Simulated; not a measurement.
# Timings for C3MgO: r²SCAN, CCSD(T) and more

C3MgO has 5 atoms, and is taken here with a charge of −1 and with spin multiplicity 2. A run at the CCSD(T)/def2-SVPD level (104 basis functions) took 68 s, on 2 threads of an Intel Xeon at 2.5 GHz (Skylake/Cascade Lake).

Neighbour distances: Mg–O 2.11 Å, Mg–C 2.23 to 2.27 Å, C–O 1.29 Å, C–C 1.39 to 1.43 Å. Single points, computed with an electronic-structure code. Settings: unrestricted. Hardware for each run: 2 threads of an Intel Xeon at 2.5 GHz (Skylake/Cascade Lake).

| Method | Basis | Energy (hartree) | Correlation energy (hartree) | Wall time | Notes |
| --- | --- | --- | --- | --- | --- |
| MP2 | def2-TZVPPD (186 functions) | −388.90110 | −0.86493 | 21 s | 5 frozen orbitals |
| CCSD(T) | def2-SVPD (104 functions) | −388.39335 | −0.64077 | 68 s | 5 frozen orbitals |

No cost ratio is given, since the runs differ in settings.

Another geometry was used too. Neighbour distances: Mg–O 2.04 Å, Mg–C 2.22 Å, C–O 1.29 Å, C–C 1.39 to 1.46 Å. Single point, computed with an electronic-structure code. Settings: def2-SVPD (104 functions); unrestricted; no search from other starts. r²SCAN-D4 took 5.7 s on 2 threads of an Intel Xeon at 2.5 GHz (Skylake/Cascade Lake). Result: energy −389.18731 hartree.

The CCSD(T)/def2-SVPD run was launched with `dft run input.yaml --threads 2 --pin off --max-ram 4350MiB --events-out events.jsonl --progress --plain --runs-dir runs`.

Each time is the wall time of a single run on a shared host, where other jobs can slow it. The times of the program are those of a development build of December 2026. Unless noted, its times include a search for a lower state from other starts. Results belong to these settings; their convergence is not shown here.
